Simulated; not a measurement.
# AlSiNH8: results and run times by method

AlSiNH8 has 11 atoms, and is taken here as neutral and with spin multiplicity 1. A geometry optimisation at the B3LYP-D4/def2-SVP level (90 basis functions) finished in 25 s, on 2 threads of an Intel Xeon Platinum 8559C (Emerald Rapids). Every run below took under a minute.

Neighbour distances at the start: Al–N 1.86 Å, Si–H 1.48 to 1.49 Å, Al–H 1.58 Å, N–H 1.02 Å. No bond of normal length joins AlNH4 and SiH4, which come within 2.23 Å. Geometry optimisation, run with an electronic-structure code. Settings: def2-SVP (90 functions). B3LYP-D4 took 25 s on 2 threads of an Intel Xeon Platinum 8559C (Emerald Rapids). Result: energy −591.33138 hartree, dipole 1.33 D.

Neighbour distances at the start: Al–N 1.79 Å, Si–H 1.49 to 1.50 Å, Al–H 1.57 to 1.60 Å, N–H 1.02 Å. No bond of normal length joins AlNH4 and SiH4, which come within 1.88 Å. Geometry optimisation, run with an electronic-structure code. Settings: def2-SVP (90 functions). PBE took 8.6 s on 2 threads of an Arm Neoverse V2. Result: energy −590.88619 hartree, dipole 1.69 D.

The B3LYP-D4 run was launched with `dft run input.yaml --threads 2 --pin off --max-ram 3072MiB --backend cpu --events-out ev --progress --plain --runs-dir out`.

Times are wall-clock times, each measured once on a host shared with other jobs, which makes it rough. The times of the program are those of a development build of December 2026. Unless noted, its times include a search for a lower state from other starts. The results hold for the settings shown, and need not be converged.
